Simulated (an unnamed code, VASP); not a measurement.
# The cost of calculations on W5Si10

The system is a slab of composition W5Si10. A relaxation of the atoms at the r²SCAN+rVV10 level (15 atoms, 16×6×1 k mesh) finished in 6.0 min in the unnamed code, on 4 threads of an Intel Xeon Platinum 8488C (Sapphire Rapids).

Starting cell: 15 atoms, edges of 3.204, 7.809 and 20.408 Å, angles of 90°. Relaxation of the atoms, computed with the unnamed code. Settings: plane waves to 500 eV with PAW (an earlier set); a 16×6×1 k mesh; no spin polarisation. r²SCAN+rVV10 took 6.0 min on 4 threads of an Intel Xeon Platinum 8488C (Sapphire Rapids). Result: no gap.

Another structure of this composition: 15 atoms, edges of 4.550, 4.550 and 23.133 Å, angles of 90°, 90° and 60.2°. Single point with forces and stress, run with VASP 6.6.1. Settings: plane waves to 400 eV with PAW (Si, W_sv); a 10×10×1 k mesh; no spin polarisation; PBE, with 1 MPI rank on an Intel Xeon. Result: no gap, largest force 0.008 eV/Å.

The r²SCAN+rVV10 run was launched with `dft run input.yaml --threads 4 --pin off --max-ram 10240MiB --backend cpu --events-out ev --progress --plain --runs-dir out`.

Each time is the wall time of a single run on a shared host, where other jobs can slow it. The times of the unnamed code are those of a development build of December 2026. The results hold for the settings shown, and need not be converged.
